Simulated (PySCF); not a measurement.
# The cost of calculations on C5H15B2NO2

C5H15B2NO2 (SMILES C[N+]1(C)[BH2-]CCC1B(O)O) has 25 atoms, and is taken here as neutral and with spin multiplicity 1. An NMR calculation at the PBE0/pcSseg-1 level (245 basis functions) needed 80 s in PySCF, on 1 thread of an Arm Neoverse V1. Every run below took under five minutes.

Neighbour distances include: C–N 1.47 to 1.50 Å, B–O 1.36 Å, B–N 1.65 Å, C–C 1.54 Å. NMR calculations, computed with PySCF 2.14.0 (with in-house routines). Settings: pcSseg-1 (245 functions); density fitting. Each run used 1 thread of an Arm Neoverse V1.

| Method | Mean C shielding (ppm) | Mean H shielding (ppm) | HOMO–LUMO gap (eV) | Wall time | Notes |
| --- | --- | --- | --- | --- | --- |
| PBE0 | 145.8 | 28.87 | 7.75 | 80 s | also field gradients |
| WP04 | 132.3 | 29.31 | 7.09 | 93 s |  |

No ratio is drawn from the two times, since the runs differ in settings.

Each time is the wall time of a single run on a shared host, where other jobs can slow it. Results belong to these settings; their convergence is not shown here.
